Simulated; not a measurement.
# What r²SCAN and CCSD(T) cost for CH3FSeSn

CH3FSeSn (SMILES [F][Sn]1=[SeH][CH2]1) has 7 atoms, and is taken here as neutral and with spin multiplicity 1. A run at the CCSD(T)/def2-SVP level (101 basis functions) took 11 s, on 2 threads of an Arm Neoverse V2.

Neighbour distances include: Sn–Se 2.97 Å, Sn–F 1.99 Å, Sn–C 2.24 Å, C–Se 2.00 Å. Single points, computed with an electronic-structure code. Settings: core potential. Each one ran with 2 threads of an Arm Neoverse V2.

| Method | Basis | Energy (hartree) | Correlation energy (hartree) | Wall time | Notes |
| --- | --- | --- | --- | --- | --- |
| MP2 | def2-TZVPP (202 functions) | −2753.35338 | −1.01716 | 4.8 s | 15 frozen orbitals |
| CCSD(T) | def2-SVP (101 functions) | −2752.56342 | −0.70954 | 11 s | 15 frozen orbitals |

No cost ratio is given, since the runs differ in settings.

Another geometry was used too. Neighbour distances include: Sn–Se 2.79 Å, Sn–F 2.05 Å, Sn–C 2.29 Å, C–Se 1.99 Å. Single point, run with an electronic-structure code. Settings: def2-SVP (101 functions); no search from other starts; core potential. r²SCAN-D4 took 1.8 s on 2 threads of an Arm Neoverse V2. Result: energy −2755.23746 hartree.

The CCSD(T)/def2-SVP run was launched with `dft run input.yaml --threads 2 --pin off --max-ram 4350MiB --events-out events.jsonl --progress --plain --runs-dir runs`.

Each time is the wall time of a single run on a shared host, where other jobs can slow it. The program was a development build of December 2026, and later builds may differ in speed. Unless noted, its times include a search for a lower state from other starts. The results hold for the settings shown, and need not be converged.
